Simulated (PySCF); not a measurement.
# Timings for C7H10Si: KT2 and PBE0

C7H10Si (SMILES C=CC1=C([SiH3])CC=C1) has 18 atoms, and is taken here as neutral and with spin multiplicity 1. An NMR calculation at the PBE0/pcSseg-1 level (193 basis functions) needed 15 s in PySCF, on 1 thread of an AMD EPYC 9R45 (Zen 5).

Neighbour distances: Si–C 1.87 Å, C–C 1.33 to 1.50 Å, Si–H 1.47 Å, C–H 1.07 to 1.09 Å. NMR calculations, computed with PySCF 2.14.0 (with in-house routines). Settings: pcSseg-1 (193 functions); density fitting. Hardware for each run: 1 thread of an AMD EPYC 9R45 (Zen 5).

| Method | Mean C shielding (ppm) | Mean H shielding (ppm) | HOMO–LUMO gap (eV) | Wall time | Notes |
| --- | --- | --- | --- | --- | --- |
| KT2 | 65.5 | 26.33 | 3.28 | 14 s | continuum solvent, chloroform |
| PBE0 | 57.7 | 26.45 | 5.05 | 15 s |  |

No ratio is drawn from the two times, since the runs differ in settings.

Each time is the wall time of a single run on a shared host, where other jobs can slow it. Results belong to these settings; their convergence is not shown here.
